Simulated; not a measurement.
# Al12SnAs11: results and run times by method

The system is a supercell of composition Al12SnAs11 with a charge of −1 per cell. A run at the HSE06 level (24 atoms, 1×1×1 shifted k mesh) needed 12 s, on one NVIDIA H100 GPU and 4 threads of an AMD EPYC 7R13 (Zen 3).

Cell: 24 atoms, edges of 8.024, 8.024 and 12.037 Å, angles of 60°, 22.83 Å³ per atom. Single point with forces, populations and analysis of states, run with an electronic-structure code. Settings: plane waves to 420 eV with PAW; a 1×1×1 shifted k mesh; no spin polarisation; symmetry off. HSE06 took 12 s on one NVIDIA H100 GPU and 4 threads of an AMD EPYC 7R13 (Zen 3). Result: largest force 0.040 eV/Å.

At one k point in this cell, the results of HSE06 may be off.

Starting cell: 24 atoms, edges of 8.024, 8.024 and 12.037 Å, angles of 60°, 22.83 Å³ per atom. Its atoms' positions may differ from those above. Relaxation of the atoms, run with an electronic-structure code. Further output: populations. Settings: plane waves to 420 eV with PAW; a 1×1×1 shifted k mesh; no spin polarisation; symmetry off. PBEsol took 6.6 s on one NVIDIA H100 GPU and 4 threads of an AMD EPYC 7R13 (Zen 3). Result: gap 1.04 eV.

The HSE06 run was launched with `dft run in.yaml --threads 4 --pin off --max-ram 61750MiB --runs-dir r --events-out ev --progress --plain --backend cuda --devices 0, --max-vram 37GiB`.

Times are wall-clock times, each measured once on a shared host, where other jobs can slow it. Other jobs may have used the GPU too. The times of the program are those of a development build of December 2026. Gaps lie between the cell's highest filled and lowest empty level on the k mesh. The 1×1×1 mesh is coarse, and a denser one would cost more. The results hold for the settings shown, and need not be converged.
